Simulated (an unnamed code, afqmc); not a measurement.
# CHf at 12 levels of theory: results, times and hardware

CHf has 2 atoms, and is taken here as neutral and with spin multiplicity 1. A run at the B2PLYP/def2-QZVPP level (138 basis functions) took 12 s in the unnamed code, on one NVIDIA H100 GPU and 2 threads of an AMD EPYC 7R13 (Zen 3).

Neighbour distances: Hf–C 1.80 Å. Single points, run with the unnamed code. Settings: unrestricted; core potential.

| Method | Basis | Energy (hartree) | Correlation energy (hartree) | Wall time | Hardware | Notes |
| --- | --- | --- | --- | --- | --- | --- |
| PBE | def2-SVP (46 functions) | −85.79816 | – | 12 s | 1 thread, AMD EPYC 7R13 (Zen 3) |  |
| r²SCAN | def2-SVP (46 functions) | −85.81499 | – | 21 s | 1 thread, AMD EPYC 7R13 (Zen 3) |  |
| HF | def2-SVP (46 functions) | −85.05793 | – | 3.3 s | 1 thread, AMD EPYC 7R13 (Zen 3) |  |
| B3LYP | def2-SVP (46 functions) | −85.83786 | – | 7.5 s | 1 thread, AMD EPYC 7R13 (Zen 3) |  |
| PBE0 | def2-SVP (46 functions) | −85.75663 | – | 7.0 s | 1 thread, AMD EPYC 7R13 (Zen 3) |  |
| ωB97M-V | def2-SVP (46 functions) | −85.71203 | – | 33 s | 1 thread, AMD EPYC 7R13 (Zen 3) |  |
| B2PLYP | def2-SVP (46 functions) | −85.60754 | – | 7.5 s | 1 thread, AMD EPYC 7R13 (Zen 3) | 5 frozen orbitals |
| B2PLYP | def2-QZVPP (138 functions) | −85.68020 | – | 12 s | 1 × NVIDIA H100 + 2 threads, AMD EPYC 7R13 (Zen 3) | 5 frozen orbitals |
| RPA@PBE | def2-SVP (46 functions) | −85.35469 | −0.33042 | 15 s | 1 thread, AMD EPYC 7R13 (Zen 3) | 5 frozen orbitals |
| CCSD(T) | def2-SVP (46 functions) | −85.26188 | −0.20396 | 11 s | 1 thread, AMD EPYC 7R13 (Zen 3) | 5 frozen orbitals |

No ratio to PBE/def2-SVP is drawn for the higher levels, because of different hardware or settings or searches for a lower state. ⟨S²⟩ of the unrestricted determinant reaches 1.56, against 0.00 for a pure spin state. The T1 diagnostic reaches 0.097, so coupled cluster is less dependable here than usual.

Another geometry was used too. No bond of normal length joins Hf and C, which come within 5.05 Å. The geometry need not be a minimum. Single point, computed with afqmc (an in-house AFQMC program). Settings: def2-SVP (46 functions); unrestricted; 8 correlated electrons; integrals made beforehand. AFQMC/HF (phaseless, with the HF trial state; statistical error 1.16 millihartree) result: energy −85.11774 hartree.

The geometry is the same as just above. Single points, run with the unnamed code. Settings: def2-SVP (46 functions); unrestricted; core potential. Hardware for each run: 1 thread of an Arm Neoverse V2.

| Method | Energy (hartree) | Correlation energy (hartree) | Wall time | Notes |
| --- | --- | --- | --- | --- |
| PBE | −85.62433 | – | 79 s |  |
| CCSDT(Q) | −85.12574 | −0.11764 | 91 s | 5 frozen orbitals |

No ratio is drawn from the two times, because of searches for a lower state. ⟨S²⟩ of the unrestricted determinant reaches 2.07, against 0.00 for a pure spin state.

Another geometry was used too. Neighbour distances: Hf–C 1.86 Å. Single points, run with the unnamed code. Settings: core potential. Hardware for each run: 1 thread of an Intel Xeon at 2.5 GHz.

| Method | Basis | Energy (hartree) | Correlation energy (hartree) | Wall time | Notes |
| --- | --- | --- | --- | --- | --- |
| PBE | def2-TZVPP (87 functions) | −85.85141 | – | 87 s | unrestricted |
| MP2 | def2-SVP (46 functions) | −85.34336 | −0.33946 | 0.98 s | no frozen orbitals; no search from other starts |

No ratio is drawn from the two times, since the runs differ in settings. ⟨S²⟩ of the unrestricted determinant reaches 0.87, against 0.00 for a pure spin state. A busy host probably lengthened the run of PBE/def2-TZVPP.

The B2PLYP/def2-QZVPP run was launched with `dft run in.yaml --threads 2 --pin off --events-out ev --progress --plain --max-ram 24576MiB --backend cuda --devices 0, --max-vram 18GiB`.

Times are wall-clock times, each measured once on a shared host, where other jobs can slow it. Other jobs may have used the GPU too. The unnamed code was a development build of December 2026, and later builds may differ in speed. Unless noted, its times include a search for a lower state from other starts. Results belong to these settings; their convergence is not shown here.
